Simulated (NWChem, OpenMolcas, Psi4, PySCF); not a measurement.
# C3H7Cl at 12 levels of theory: results, times and hardware

C3H7Cl (SMILES CCCCl) has 11 atoms, and is taken here as neutral and with spin multiplicity 3, which need not be its ground state. A run at the CCSD(T)/6-31G* level (74 basis functions) needed 1.7 min in Psi4, on 1 thread of an Intel Xeon Platinum 8259CL (Cascade Lake). Every run below took under five minutes.

Neighbour distances: C–Cl 1.79 Å, C–C 1.51 to 1.52 Å, C–H 1.09 to 1.10 Å. Single points, computed with Psi4 1.11. Settings: 6-31G* (74 functions); unrestricted.

| Method | Energy (hartree) | Correlation energy (hartree) | Dipole (D) | Wall time | Hardware | Notes |
| --- | --- | --- | --- | --- | --- | --- |
| PBE | −578.09998 | – | 1.37 | 50 s | 1 thread, Intel Xeon Platinum 8375C (Ice Lake) | also forces |
| r²SCAN | −578.35039 | – | 1.19 | 1.9 min | 1 thread, Intel Xeon Platinum 8375C (Ice Lake) | also forces |
| HF | −576.90778 | – | 0.38 | 10 s | 1 thread, AMD EPYC 7R43 (Zen 3) | also forces |
| B3LYP | −578.47652 | – | 0.98 | 53 s | 1 thread, Intel Xeon Platinum 8488C (Sapphire Rapids) | also forces |
| HSE06 | −578.18861 | – | 0.94 | 1.8 min | 1 thread, Intel Xeon Platinum 8488C (Sapphire Rapids) | also forces |
| PBE0 | −578.16081 | – | 0.93 | 2.2 min | 1 thread, Intel Xeon at 2.5 GHz (Skylake/Cascade Lake) | also forces |
| DSD-PBEP86 | −577.80404 | – | – | 70 s | 1 thread, Intel Xeon Platinum 8259CL (Cascade Lake) | 8 frozen orbitals; density fitting for correlation |
| MP2 | −577.40983 | −0.50205 | – | 7.5 s | 1 thread, AMD EPYC 7R43 (Zen 3) | 8 frozen orbitals |
| MP3 | −577.45607 | −0.54829 | – | 11 s | 1 thread, Intel Xeon Platinum 8259CL (Cascade Lake) | 8 frozen orbitals |
| CCSD | −577.46704 | −0.55926 | – | 80 s | 1 thread, AMD EPYC 7R43 (Zen 3) | 8 frozen orbitals |
| CCSD(T) | −577.48184 | −0.57406 | – | 1.7 min | 1 thread, Intel Xeon Platinum 8259CL (Cascade Lake) | 8 frozen orbitals |

At the same numerical settings on the same kind of machine, CCSD took about 11 times as long as MP2. No ratio to MP2 is drawn for MP3 or CCSD(T), since the runs differ in hardware. MP2 gives 87 % of the correlation energy of CCSD(T).

The geometry is the same as above. Single points, run with PySCF 2.14.0. Settings: 6-31G* (74 functions); unrestricted. Each run used 1 thread of an Arm Neoverse V2.

| Method | Energy (hartree) | Correlation energy (hartree) | Dipole (D) | Notes |
| --- | --- | --- | --- | --- |
| PBE | −578.09998 | – | 1.37 |  |
| r²SCAN | −578.35039 | – | 1.20 |  |
| PBE0 | −578.16081 | – | 0.93 |  |
| B2PLYP | −578.14158 | – | – | 8 frozen orbitals |
| CCSD(T) | −577.48184 | −0.57406 | – | 8 frozen orbitals |

The geometry is the same as above. Single points, computed with OpenMolcas 26.06. Settings: 6-31G* (74 functions). Each one ran with 1 thread of an Arm Neoverse V1.

| Method | Energy (hartree) | Dipole (D) | Notes |
| --- | --- | --- | --- |
| PBE | −578.09998 | 1.37 | unrestricted |
| r²SCAN | −578.35044 | 1.20 | unrestricted |
| HF | −576.90778 | 0.38 | unrestricted |
| PBE0 | −578.16081 | 0.93 | unrestricted |
| CCSD(T) | −577.48187 | – | 8 frozen orbitals; restricted open-shell |

The geometry is the same as above. Single points, run with NWChem 7.3.0. Settings: 6-31G* (74 functions); unrestricted.

| Method | Energy (hartree) | Correlation energy (hartree) | Dipole (D) | Hardware | Notes |
| --- | --- | --- | --- | --- | --- |
| HF | −576.90778 | – | 0.38 | 1 thread, AMD EPYC 7R13 (Zen 3) |  |
| B3LYP | −578.47652 | – | 0.98 | 1 thread, Intel Xeon 6975P-C (Granite Rapids) |  |
| B2PLYP | −578.14158 | – | – | 1 thread, Intel Xeon 6975P-C (Granite Rapids) | 8 frozen orbitals |
| MP2 | −577.40983 | −0.50205 | – | 1 thread, AMD EPYC 7R13 (Zen 3) | 8 frozen orbitals |
| MP3 | −577.45607 | −0.54829 | – | 1 thread, Intel Xeon 6975P-C (Granite Rapids) | 8 frozen orbitals |

The CCSD(T) (Psi4) run was launched with `psi4 --qcschema c3h7cl.json -n 1 --memory 1600MB`.

Times are wall-clock times, each measured once on a host shared with other jobs, which makes it rough. The results hold for the settings shown, and need not be converged.
